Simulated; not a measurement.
# Cu4Al at 2 levels of theory: results, times and hardware

The system is a crystal of composition Cu4Al. A run at the r²SCAN level (5 atoms, 14×14×14 k mesh) needed 2.2 min, on 1 thread of an Intel Xeon Platinum 8375C (Ice Lake). Every run below took under ten minutes.

Starting cell: 5 atoms, space group I4/mmm, edges of 7.272 Å, angles of 156.3°, 156.3° and 33.8°, 12.43 Å³ per atom. Relaxation of cell and atoms, computed with an electronic-structure code. Settings: plane waves to 420 eV with PAW; a 14×14×14 k mesh; no spin polarisation. PBE took 7.0 min on 1 thread of an Intel Xeon Platinum 8375C (Ice Lake). Result: relaxed volume 12.48 Å³/atom, no gap.

Another cell: 5 atoms, space group I4/mmm, edges of 7.217 Å, angles of 155.9°, 155.9° and 34.3°, 12.48 Å³ per atom. Single point with forces and stress, run with an electronic-structure code. Settings: plane waves to 500 eV with PAW; a 14×14×14 k mesh; no spin polarisation. r²SCAN took 2.2 min on 1 thread of an Intel Xeon Platinum 8375C (Ice Lake). Result: no gap, pressure −5.4 GPa, largest force 0.089 eV/Å.

The r²SCAN run was launched with `dft run input.yaml --threads 1 --pin off --max-ram 2560MiB --backend cpu --events-out ev --progress --plain --runs-dir out`.

Each time is the wall time of a single run on a host shared with other jobs, which makes it rough. The program was a development build of December 2026, and later builds may differ in speed. The results hold for the settings shown, and need not be converged.
